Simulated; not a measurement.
# The cost of calculations on GaAlBSiH4

GaAlBSiH4 has 8 atoms, and is taken here with a charge of +1 and with spin multiplicity 1. A run at the r²SCAN-D4/def2-SVP level (102 basis functions) finished in 1.8 s, on 2 threads of an Intel Xeon Platinum 8259CL (Cascade Lake). Every run below took under ten seconds.

Neighbour distances include: Ga–Si 2.70 Å, Al–Si 2.51 Å, B–Si 2.02 Å, Al–B 2.12 Å. Single points, run with an electronic-structure code. Each one ran with 2 threads of an Intel Xeon Platinum 8259CL (Cascade Lake).

| Method | Basis | Energy (hartree) | HOMO–LUMO gap (eV) | Wall time | Notes |
| --- | --- | --- | --- | --- | --- |
| r²SCAN-D4 | def2-SVP (102 functions) | −2483.14651 | 1.06 | 1.8 s | no search from other starts |
| HF | STO-3G (45 functions) | −2451.88936 | – | 1.1 s |  |

No cost ratio is given, since the runs differ in settings.

The r²SCAN-D4/def2-SVP run was launched with `dft run input.yaml --threads 2 --pin off --max-ram 4350MiB --events-out events.jsonl --progress --plain --runs-dir runs`.

Times are wall-clock times, each measured once on a host shared with other jobs, which makes it rough. The times of the program are those of a development build of December 2026. Unless noted, its times include a search for a lower state from other starts. The results hold for the settings shown, and need not be converged.
